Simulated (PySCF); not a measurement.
# What HSE06 and B3LYP cost for C3H5NOSSi

C3H5NOSSi (SMILES [SiH3]c1nocc1S) has 12 atoms, and is taken here as neutral and with spin multiplicity 1. An NMR calculation at the B3LYP/pcSseg-1 level (158 basis functions) finished in 17 s in PySCF, on 1 thread of an Arm Neoverse V1. Every run below took under a minute.

Neighbour distances include: C–S 1.75 Å, Si–C 1.88 Å, N–O 1.36 Å, C–O 1.34 Å. NMR calculations, computed with PySCF 2.14.0 (with in-house routines). Settings: density fitting. Each run used 1 thread of an Arm Neoverse V1.

| Method | Basis | Mean C shielding (ppm) | Mean H shielding (ppm) | HOMO–LUMO gap (eV) | Wall time | Notes |
| --- | --- | --- | --- | --- | --- | --- |
| B3LYP | pcSseg-1 (158 functions) | 32.3 | 26.51 | 5.53 | 17 s | continuum solvent, water |
| HSE06 | def2-SVP (131 functions) | 56.8 | 26.92 | 5.31 | 24 s |  |

No cost ratio is given, since the runs differ in settings.

Each time is the wall time of a single run on a shared host, where other jobs can slow it. Results belong to these settings; their convergence is not shown here.
